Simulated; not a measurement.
# How long does CCSD(T) take for B3H5O7?

B3H5O7 has 15 atoms, and is taken here as neutral and with spin multiplicity 1. A run at the CCSD(T)/def2-SVP level (165 basis functions) took 90 s, on 4 threads of an AMD EPYC 7R43 (Zen 3), building on an earlier run.

Neighbour distances: O–O 1.57 Å, B–O 1.34 to 1.62 Å, O–H 0.97 to 0.99 Å, B–H 1.21 Å. Single points, computed with an electronic-structure code. Settings: no search from other starts; started from an earlier run. Each one ran with 4 threads of an AMD EPYC 7R43 (Zen 3).

| Method | Basis | Energy (hartree) | Correlation energy (hartree) | HOMO–LUMO gap (eV) | Dipole (D) | Wall time | Notes |
| --- | --- | --- | --- | --- | --- | --- | --- |
| PBE-D4 | def2-TZVP (340 functions) | −604.00107 | – | 3.25 | 1.10 | 4.9 s | also forces |
| r²SCAN-D4 | def2-TZVP (340 functions) | −604.35927 | – | 3.94 | – | 7.5 s |  |
| B3LYP-D4 | def2-TZVP (340 functions) | −604.68247 | – | 5.93 | – | 7.5 s |  |
| BHLYP-D4 | def2-TZVP (340 functions) | −604.36964 | – | 9.90 | – | 8.0 s |  |
| PBE0-D4 | def2-TZVP (340 functions) | −603.99709 | – | 6.60 | – | 9.5 s |  |
| CCSD(T) | def2-SVP (165 functions) | −602.42588 | −1.63308 | – | – | 90 s | 10 frozen orbitals |

No ratio to PBE-D4/def2-TZVP is drawn for the higher levels, since the runs differ in settings.

The CCSD(T)/def2-SVP run was launched with `dft run in.yaml --threads 4 --pin off --events-out ev --progress --plain --max-ram 4787MiB`.

Times are wall-clock times, each measured once on a host shared with other jobs, which makes it rough. The program was a development build of December 2026, and later builds may differ in speed. Results belong to these settings; their convergence is not shown here.
